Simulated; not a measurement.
What PBEsol and HSE06 cost for Zn48O47F

The system is a supercell of composition Zn48O47F with a charge of −1 per cell. A run at the HSE06 level (96 atoms, 1×1×1 shifted k mesh) took 56 s, on one NVIDIA GB300 GPU and 8 threads of an Arm Neoverse V2. Every run below took under a minute.

Cell: 96 atoms, edges of 9.690, 11.189 and 10.429 Å, angles of 90°, 11.78 Å³ per atom. Single point with forces, populations and analysis of states, run with an electronic-structure code. Settings: plane waves to 420 eV with PAW; a 1×1×1 shifted k mesh; no spin polarisation; symmetry off. HSE06 took 56 s on one NVIDIA GB300 GPU and 8 threads of an Arm Neoverse V2. Result: gap 1.32 eV, largest force 0.053 eV/Å.

At one k point in this cell, the results of HSE06 may be off.

Starting cell: 96 atoms, edges of 9.690, 11.189 and 10.429 Å, angles of 90°, 11.78 Å³ per atom. Its atoms' positions may differ from those above. Relaxation of the atoms, computed with an electronic-structure code. Further output: populations. Settings: plane waves to 420 eV with PAW; a 1×1×1 shifted k mesh; no spin polarisation; symmetry off. PBEsol took 9.0 s on one NVIDIA GB300 GPU and 8 threads of an Arm Neoverse V2. Result: gap 1.09 eV.

The HSE06 run was launched with:
    dft run in.yaml --threads 8 --pin off --max-ram 118750MiB --runs-dir r --events-out ev --progress --plain --backend cuda --devices 0,

Times are wall-clock times, each measured once on a host shared with other jobs, which makes it rough. Other jobs may have used the GPU too. The program was a development build of December 2026, and later builds may differ in speed. Gaps lie between the cell's highest filled and lowest empty level on the k mesh. Results belong to these settings; their convergence is not shown here.
